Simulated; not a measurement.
# Timings for HgS2: PBE, CCSD(T) and more

HgS2 has 3 atoms, and is taken here as neutral and with spin multiplicity 5, which need not be its ground state. A run at the CCSD(T)/def2-TZVPP level (143 basis functions) took 50 s, on 2 threads of an Arm Neoverse V2, building on an earlier run. Every run below took under a minute.

Neighbour distances: Hg–S 2.67 Å. Single points, run with an electronic-structure code. Settings: unrestricted; no search from other starts; core potential; started from an earlier run. Each run used 2 threads of an Arm Neoverse V2.

| Method | Basis | Energy (hartree) | Correlation energy (hartree) | Wall time | Notes |
| --- | --- | --- | --- | --- | --- |
| PBE-D4 | def2-TZVP (117 functions) | −949.48967 | – | 3.3 s |  |
| B97M-V | def2-TZVP (117 functions) | −949.55846 | – | 14 s |  |
| r²SCAN-D4 | def2-TZVP (117 functions) | −949.79922 | – | 16 s |  |
| HSE06-D4 | def2-TZVP (117 functions) | −949.48256 | – | 7.0 s |  |
| LC-ωPBE | def2-TZVP (117 functions) | −949.54417 | – | 8.5 s |  |
| ωB97M-V | def2-TZVP (117 functions) | −949.63674 | – | 35 s |  |
| MP2 | def2-TZVP (117 functions) | −948.24391 | −0.70841 | 2.8 s | 10 frozen orbitals |
| RPA@PBE | def2-TZVP (117 functions) | −948.55980 | −1.12647 | 3.7 s | 10 frozen orbitals |
| CCSD(T) | def2-TZVPP (143 functions) | −948.48871 | −0.95246 | 50 s | 10 frozen orbitals |

No ratio to PBE-D4/def2-TZVP is drawn for the higher levels, because of different settings or a start from an earlier run.

The CCSD(T)/def2-TZVPP run was launched with `dft run in.yaml --threads 2 --pin off --events-out ev --progress --plain --max-ram 4352MiB`.

Each time is the wall time of a single run on a shared host, where other jobs can slow it. The program was a development build of December 2026, and later builds may differ in speed. The results hold for the settings shown, and need not be converged.
